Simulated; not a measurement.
How long does CCSD(T) take for CH2AlN?

CH2AlN (SMILES [C]1=[N][AlH2-]1) has 5 atoms, and is taken here with a charge of −1 and with spin multiplicity 2. A run at the CCSD(T)/def2-SVPD level (80 basis functions) took 7.5 s, on 1 thread of an Intel Xeon Platinum 8375C (Ice Lake).

Neighbour distances: Al–N 2.05 Å, Al–C 2.27 Å, C–N 1.21 Å, Al–H 1.63 Å. Single points, run with an electronic-structure code. Settings: unrestricted. Hardware for each run: 1 thread of an Intel Xeon Platinum 8375C (Ice Lake).

Method   Basis                        Energy (hartree)  Correlation energy (hartree)  Wall time  Notes
MP2      def2-TZVPPD (156 functions)  −335.85792        −0.42368                      3.6 s      7 frozen orbitals
CCSD(T)  def2-SVPD (80 functions)     −335.64618        −0.40419                      7.5 s      7 frozen orbitals

No cost ratio is given, since the runs differ in settings.

Another geometry was used too. Neighbour distances: Al–N 1.89 Å, Al–C 1.99 Å, C–N 1.24 Å, Al–H 1.62 Å. Single point, computed with an electronic-structure code. Settings: def2-SVPD (80 functions); unrestricted; no search from other starts. r²SCAN-D4 took 2.3 s on 1 thread of an Intel Xeon Platinum 8375C (Ice Lake). Result: energy −336.24567 hartree.

The highest filled level lies above zero in at least one run, where the extra charge is then held only by the finite basis.

The CCSD(T)/def2-SVPD run was launched with:
    dft run input.yaml --threads 1 --pin off --max-ram 2610MiB --events-out events.jsonl --progress --plain --runs-dir runs

Each time is the wall time of a single run on a host shared with other jobs, which makes it rough. The program was a development build of December 2026, and later builds may differ in speed. Unless noted, its times include a search for a lower state from other starts. The results hold for the settings shown, and need not be converged.
